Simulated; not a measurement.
# CH8AlN at 3 levels of theory: results, times and hardware

CH8AlN has 11 atoms, and is taken here with a charge of −1 and with spin multiplicity 2. A run at the PBE0-D4/def2-TZVPD level (189 basis functions) took 4.5 s, on 4 threads of an Arm Neoverse V2, building on an earlier run.

Neighbour distances include: Al–N 2.04 Å, C–N 1.48 Å, Al–H 1.60 Å, N–H 1.02 Å. Single points, computed with an electronic-structure code. Settings: def2-TZVPD (189 functions); unrestricted; no search from other starts; started from an earlier run. Each one ran with 4 threads of an Arm Neoverse V2.

| Method | Energy (hartree) | Wall time |
| --- | --- | --- |
| PBE-D4 | −339.85596 | 3.7 s |
| r²SCAN-D4 | −340.03524 | 7.5 s |
| PBE0-D4 | −339.89275 | 4.5 s |

No ratio to PBE-D4 is drawn for r²SCAN-D4 or PBE0-D4, because of a start from an earlier run. The highest filled level lies above zero in at least one run, where the extra charge is then held only by the finite basis.

The PBE0-D4 run was launched with `dft run in.yaml --threads 4 --pin off --events-out ev --progress --plain --max-ram 3916MiB`.

Times are wall-clock times, each measured once on a shared host, where other jobs can slow it. The program was a development build of December 2026, and later builds may differ in speed. Results belong to these settings; their convergence is not shown here.
